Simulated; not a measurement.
# AgCl: results and run times by method

The system is a periodic cell of composition AgCl. A run at the HSE06 level (64 atoms, 1×1×1 k mesh) finished in 43 s, on one NVIDIA H100 GPU and 4 threads of an AMD EPYC 7R13 (Zen 3).

Cell: 64 atoms, space group Fm-3m, edges of 10.895 Å, angles of 90°, 20.21 Å³ per atom. Single points with forces, populations, fields on a grid and analysis of states, run with an electronic-structure code. Settings: a 1×1×1 k mesh; no spin polarisation. Each run used one NVIDIA H100 GPU and 4 threads of an AMD EPYC 7R13 (Zen 3).

| Method | Basis | Gap (eV) | Wall time |
| --- | --- | --- | --- |
| r²SCAN | PAW, 500 eV | 1.48 | 6.1 s |
| HSE06 | PAW, 420 eV | 2.39 | 43 s |

No ratio is drawn from the two times, since the runs differ in settings.

The HSE06 run was launched with `dft run in.yaml --threads 4 --pin off --max-ram 42750MiB --runs-dir r --events-out ev --progress --plain --backend cuda --devices 0, --max-vram 37GiB`.

Each time is the wall time of a single run on a host shared with other jobs, which makes it rough. Other jobs may have used the GPU too. The times of the program are those of a development build of December 2026. Gaps are read on the k mesh, which can miss the band edges. The results hold for the settings shown, and need not be converged.
